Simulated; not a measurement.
# Timings for GaAs2: PBE and r²SCAN

The system is a crystal of composition GaAs2. A run at the r²SCAN level (6 atoms, 12×12×4 k mesh) needed 41 s, on 1 thread of an Intel Xeon Platinum 8488C (Sapphire Rapids).

Cell: 6 atoms, space group P-3m1, edges of 3.931, 3.931 and 11.425 Å, angles of 90°, 90° and 120°, 25.48 Å³ per atom. Single points with forces and stress, computed with an electronic-structure code. Settings: a 12×12×4 k mesh; no spin polarisation. Each run used 1 thread of an Intel Xeon Platinum 8488C (Sapphire Rapids).

| Method | Basis | Gap (eV) | Pressure (GPa) | Largest force (eV/Å) | Wall time | Notes |
| --- | --- | --- | --- | --- | --- | --- |
| PBE | PAW, 420 eV | none | 0.0 | 0.000 | 2.7 min | also bands on a path, DOS, Bader charges, populations and fields on a grid |
| r²SCAN | PAW, 500 eV | none | −2.1 | 0.374 | 41 s |  |

No cost ratio is given, since the runs differ in settings.

The r²SCAN run was launched with `dft run input.yaml --threads 1 --pin off --max-ram 2560MiB --backend cpu --events-out ev --progress --plain --runs-dir out`.

Each time is the wall time of a single run on a shared host, where other jobs can slow it. The times of the program are those of a development build of December 2026. Results belong to these settings; their convergence is not shown here.
